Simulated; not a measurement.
The cost of calculations on InSiH3OF

InSiH3OF (SMILES F[SiH2][O][InH]) has 7 atoms, and is taken here as neutral and with spin multiplicity 2. A run at the CCSD(T)/def2-SVP level (87 basis functions) took 11 s, on 2 threads of an Intel Xeon 6975P-C (Granite Rapids).

Neighbour distances include: In–O 2.04 Å, Si–F 1.63 Å, Si–O 1.63 Å, In–H 1.79 Å. Single points, computed with an electronic-structure code. Settings: unrestricted; core potential. Each run used 2 threads of an Intel Xeon 6975P-C (Granite Rapids).

Method   Basis                       Energy (hartree)  Correlation energy (hartree)  Dipole (D)  Wall time  Notes
PBE0     def2-TZVPD (206 functions)  −656.38377        –                             2.49        6.6 s      also forces
MP2      def2-TZVPP (196 functions)  −655.27371        −0.87328                      –           4.2 s      11 frozen orbitals
CCSD(T)  def2-SVP (87 functions)     −654.63262        −0.57733                      –           11 s       11 frozen orbitals

No ratio to PBE0/def2-TZVPD is drawn for MP2/def2-TZVPP or CCSD(T)/def2-SVP, since the runs differ in settings.

The CCSD(T)/def2-SVP run was launched with:
    dft run input.yaml --threads 2 --pin off --max-ram 4350MiB --events-out events.jsonl --progress --plain --runs-dir runs

Each time is the wall time of a single run on a host shared with other jobs, which makes it rough. The program was a development build of December 2026, and later builds may differ in speed. Unless noted, its times include a search for a lower state from other starts. Results belong to these settings; their convergence is not shown here.
